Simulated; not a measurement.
How long does r²SCAN50 take for C6H7N?

C6H7N has 14 atoms, and is taken here with a charge of −1 and with spin multiplicity 2. A run at the r²SCAN50-D4/def2-TZVP level (259 basis functions) finished in 1.8 min, on 2 threads of an AMD EPYC 7R13 (Zen 3).

Neighbour distances: C–N 1.15 Å, C–C 1.32 to 1.56 Å, C–H 1.08 to 1.09 Å. Single points with forces, computed with an electronic-structure code. Settings: unrestricted. Each one ran with 2 threads of an AMD EPYC 7R13 (Zen 3).

Method       Basis                        Energy (hartree)  Wall time
RPBE-D4      def2-mTZVPP (173 functions)  −287.64168        39 s
r²SCAN50-D4  def2-TZVP (259 functions)    −287.35549        1.8 min

No cost ratio is given, since the runs differ in settings.

The r²SCAN50-D4/def2-TZVP run was launched with:
    dft run in.yaml --threads 2 --pin off --events-out ev --progress --plain --max-ram 31744MiB --backend cpu

Times are wall-clock times, each measured once on a shared host, where other jobs can slow it. The times of the program are those of a development build of December 2026. Unless noted, its times include a search for a lower state from other starts. The results hold for the settings shown, and need not be converged.
